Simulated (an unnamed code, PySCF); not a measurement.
# What r²SCAN and CCSD(T) cost for C5H8NOP

C5H8NOP (SMILES COc1[nH]c(C)cp1) has 16 atoms, and is taken here as neutral and with spin multiplicity 1. A run at the CCSD(T)/def2-SVP level (156 basis functions) needed 53 s in the unnamed code, on 4 threads of an Arm Neoverse V1.

Neighbour distances include: C–P 1.76 to 1.79 Å, C–O 1.35 to 1.42 Å, C–N 1.37 to 1.39 Å, C–C 1.38 to 1.50 Å. Single points, computed with the unnamed code. Hardware for each run: 4 threads of an Arm Neoverse V1.

| Method | Basis | Energy (hartree) | Correlation energy (hartree) | Wall time | Notes |
| --- | --- | --- | --- | --- | --- |
| MP2 | def2-TZVPP (371 functions) | −665.56475 | −1.41199 | 13 s | 12 frozen orbitals |
| CCSD(T) | def2-SVP (156 functions) | −664.91764 | −1.24708 | 53 s | 12 frozen orbitals |

No ratio is drawn from the two times, since the runs differ in settings.

Another geometry was used too. Neighbour distances include: C–P 1.73 to 1.77 Å, C–O 1.36 to 1.41 Å, C–N 1.35 to 1.37 Å, C–C 1.36 to 1.49 Å. TDDFT calculation with polarisability, computed with PySCF 2.14.0 (with in-house routines). Settings: def2-SVPD (231 functions); density fitting; PBE0 (6 singlets and 2 triplets). Result: lowest singlet excitation 5.11 eV, HOMO–LUMO gap 5.94 eV.

Neighbour distances include: C–P 1.73 to 1.77 Å, C–O 1.36 to 1.41 Å, C–N 1.35 to 1.37 Å, C–C 1.36 to 1.49 Å. Single point, run with the unnamed code. Settings: def2-SVP (156 functions); no search from other starts. r²SCAN-D4 took 2.5 s on 4 threads of an Arm Neoverse V1. Result: energy −666.10126 hartree.

The CCSD(T)/def2-SVP run was launched with `dft run input.yaml --threads 4 --pin off --max-ram 7830MiB --events-out events.jsonl --progress --plain --runs-dir runs`.

Times are wall-clock times, each measured once on a shared host, where other jobs can slow it. The unnamed code was a development build of December 2026, and later builds may differ in speed. Unless noted, its times include a search for a lower state from other starts. Results belong to these settings; their convergence is not shown here.
